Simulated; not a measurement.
# What BLYP and CCSD(T) cost for C2H9NSi2

C2H9NSi2 (SMILES N[Si]1([SiH3])CC1) has 14 atoms, and is taken here as neutral and with spin multiplicity 1. A run at the CCSD(T)/def2-TZVPP level (303 basis functions) took 16 min, on 4 threads of an Arm Neoverse V1.

Neighbour distances include: Si–Si 2.32 Å, Si–N 1.71 Å, Si–C 1.85 Å, C–C 1.55 Å. Single points, computed with an electronic-structure code. Hardware for each run: 4 threads of an Arm Neoverse V1.

| Method | Basis | Energy (hartree) | Correlation energy (hartree) | HOMO–LUMO gap (eV) | Dipole (D) | Wall time | Notes |
| --- | --- | --- | --- | --- | --- | --- | --- |
| BLYP-D4 | def2-TZVPP (303 functions) | −715.37346 | – | 4.48 | – | 3.1 s |  |
| revPBE-D4 | def2-TZVPP (303 functions) | −715.29937 | – | 4.51 | – | 3.1 s |  |
| B97M-V | def2-TZVPP (303 functions) | −715.27791 | – | 4.85 | – | 15 s |  |
| r²SCAN-D4 | def2-TZVPP (303 functions) | −715.29839 | – | 4.95 | 1.60 | 7.5 s | also forces |
| BHLYP-D4 | def2-TZVPP (303 functions) | −715.35638 | – | 8.34 | – | 4.9 s |  |
| HSE06-D4 | def2-TZVPP (303 functions) | −715.01027 | – | 5.68 | – | 5.0 s |  |
| PBE0-D4 | def2-TZVPP (303 functions) | −715.03234 | – | 6.45 | – | 4.7 s |  |
| PBE-QIDH | def2-TZVPP (303 functions) | −714.83218 | – | – | – | 9.0 s | 13 frozen orbitals |
| MP2 | def2-QZVPP (581 functions) | −714.23410 | −0.85980 | – | – | 40 s | 13 frozen orbitals |
| RPA@PBE | def2-TZVPP (303 functions) | −714.67909 | −1.38972 | – | – | 11 s | 13 frozen orbitals |
| CCSD(T) | def2-TZVPP (303 functions) | −714.24855 | −0.89869 | – | – | 16 min | 13 frozen orbitals |

On like hardware and at like settings, PBE-QIDH/def2-TZVPP took about 2.9 times as long as BLYP-D4/def2-TZVPP, RPA@PBE/def2-TZVPP about 3.4 times and CCSD(T)/def2-TZVPP about 310 times. No ratio to BLYP-D4/def2-TZVPP is drawn for r²SCAN-D4/def2-TZVPP or MP2/def2-QZVPP, since the runs differ in settings.

The CCSD(T)/def2-TZVPP run was launched with `dft run in.yaml --threads 4 --pin off --events-out ev --progress --plain --max-ram 10444MiB`.

Each time is the wall time of a single run on a host shared with other jobs, which makes it rough. The times of the program are those of a development build of December 2026. Unless noted, its times include a search for a lower state from other starts. The results hold for the settings shown, and need not be converged.
